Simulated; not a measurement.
# Timings for BHTeOCl: HF and r²SCAN

BHTeOCl (SMILES O=[B-]=[TeH+].[Cl-]) has 5 atoms, and is taken here with a charge of −1 and with spin multiplicity 1. A run at the r²SCAN-D4/def2-SVPD level (113 basis functions) needed 3.6 s, on 2 threads of an Arm Neoverse N1.

Neighbour distances: B–Te 2.12 Å, B–O 1.20 Å, Te–H 1.64 Å. No bond of normal length joins BHTeO and Cl, which come within 3.02 Å. Single points, computed with an electronic-structure code. Each one ran with 2 threads of an Arm Neoverse N1.
- r²SCAN-D4 (def2-SVPD, 113 functions; no search from other starts; core potential): 3.6 s; energy −828.86169 hartree
- HF (STO-3G, 47 functions): 0.51 s; energy −7100.48504 hartree

No cost ratio is given, since the runs differ in settings.

The r²SCAN-D4/def2-SVPD run was launched with `dft run input.yaml --threads 2 --pin off --max-ram 4350MiB --events-out events.jsonl --progress --plain --runs-dir runs`.

Each time is the wall time of a single run on a shared host, where other jobs can slow it. The program was a development build of December 2026, and later builds may differ in speed. Unless noted, its times include a search for a lower state from other starts. Results belong to these settings; their convergence is not shown here.
